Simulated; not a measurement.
# The cost of calculations on C6H16Cl2N2Sn

C6H16Cl2N2Sn has 27 atoms, and is taken here with a charge of +1 and with spin multiplicity 2. A run at the ωB97X/STO-3G level (101 basis functions) took 5.5 s, on 11 threads of an AMD EPYC 7R13 (Zen 3).

Neighbour distances include: Sn–Cl 2.33 to 2.34 Å, Sn–N 2.00 to 2.01 Å, C–N 1.45 to 1.46 Å, C–C 1.51 to 1.52 Å. Single point, computed with an electronic-structure code. Settings: STO-3G (101 functions); unrestricted. ωB97X took 5.5 s on 11 threads of an AMD EPYC 7R13 (Zen 3). Result: energy −7219.31407 hartree.

Another geometry was used too. Neighbour distances include: Sn–Cl 2.45 Å, Sn–N 2.10 to 2.11 Å, C–N 1.52 to 1.53 Å, C–C 1.59 to 1.60 Å. The geometry need not be a minimum. Single point with forces, computed with an electronic-structure code. Settings: ANO-RCC-VTZP (600 functions); restricted open-shell. wPBEh took 37 s on one NVIDIA H100 GPU and 11 threads of an AMD EPYC 7R13 (Zen 3). Result: energy −7446.53280 hartree.

The ωB97X/STO-3G run was launched with `dft run in.yaml --threads 11 --pin off --events-out ev --progress --plain --max-ram 174080MiB --backend cpu`.

Each time is the wall time of a single run on a host shared with other jobs, which makes it rough. The times of the program are those of a development build of December 2026. Unless noted, its times include a search for a lower state from other starts. Results belong to these settings; their convergence is not shown here.
